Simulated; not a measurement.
# Timings for CH7ClGeSi: r²SCAN and LC-ωPBE

CH7ClGeSi (SMILES Cl[SiH2][CH2][GeH3]) has 11 atoms, and is taken here as neutral and with spin multiplicity 3, which need not be its ground state. A run at the LC-ωPBE/aug-pcseg-2 level (366 basis functions) needed 58 s, on 4 threads of an Intel Xeon 6975P-C (Granite Rapids). Every run below took under a minute.

Neighbour distances include: Ge–C 1.96 Å, Si–Cl 2.06 Å, Si–C 1.85 Å, Ge–H 1.54 Å. Single point, run with an electronic-structure code. Settings: aug-pcseg-2 (366 functions); unrestricted. LC-ωPBE took 58 s on 4 threads of an Intel Xeon 6975P-C (Granite Rapids). Result: energy −2868.38046 hartree.

Another geometry was used too. Neighbour distances include: Ge–C 1.96 Å, Si–Cl 2.02 Å, Si–C 1.90 Å, Ge–H 1.49 to 1.50 Å. Single point, computed with an electronic-structure code. Settings: def2-SVP (117 functions); unrestricted; no search from other starts. r²SCAN-D4 took 4.8 s on 2 threads of an Intel Xeon at 2.7 GHz. Result: energy −2868.18680 hartree.

The LC-ωPBE/aug-pcseg-2 run was launched with `dft run in.yaml --threads 4 --pin off --events-out ev --progress --plain --max-ram 10444MiB`.

Each time is the wall time of a single run on a host shared with other jobs, which makes it rough. The times of the program are those of a development build of December 2026. Unless noted, its times include a search for a lower state from other starts. Results belong to these settings; their convergence is not shown here.
